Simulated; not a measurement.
Timings for SnH3O3Br: ωB97 and PBE0

SnH3O3Br has 8 atoms, and is taken here with a charge of −1 and with spin multiplicity 2. A run at the PBE0/def2-TZVPD level (260 basis functions) took 8.4 s, on 2 threads of an Intel Xeon Gold 6455B (Sapphire Rapids). Every run below took under a minute.

Neighbour distances: Sn–Br 2.48 Å, Sn–O 1.96 Å, O–H 0.97 Å. Single point, computed with an electronic-structure code. Settings: def2-TZVPD (260 functions); unrestricted; no search from other starts; core potential. PBE0 took 8.4 s on 2 threads of an Intel Xeon Gold 6455B (Sapphire Rapids). Result: energy −3015.64644 hartree.

Another geometry was used too. Neighbour distances: Sn–Br 2.45 Å, Sn–O 1.94 Å, O–H 0.96 Å. Single point, computed with an electronic-structure code. Settings: def2-TZVPD (260 functions); restricted open-shell; no search from other starts; core potential. ωB97 took 34 s on 4 threads of an AMD EPYC. Result: energy −3016.31359 hartree.

The PBE0 run was launched with:
    dft run input.yaml --threads 2 --pin off --max-ram 5220MiB --events-out events.jsonl --progress --plain --runs-dir runs

Times are wall-clock times, each measured once on a host shared with other jobs, which makes it rough. The program was a development build of December 2026, and later builds may differ in speed. Results belong to these settings; their convergence is not shown here.
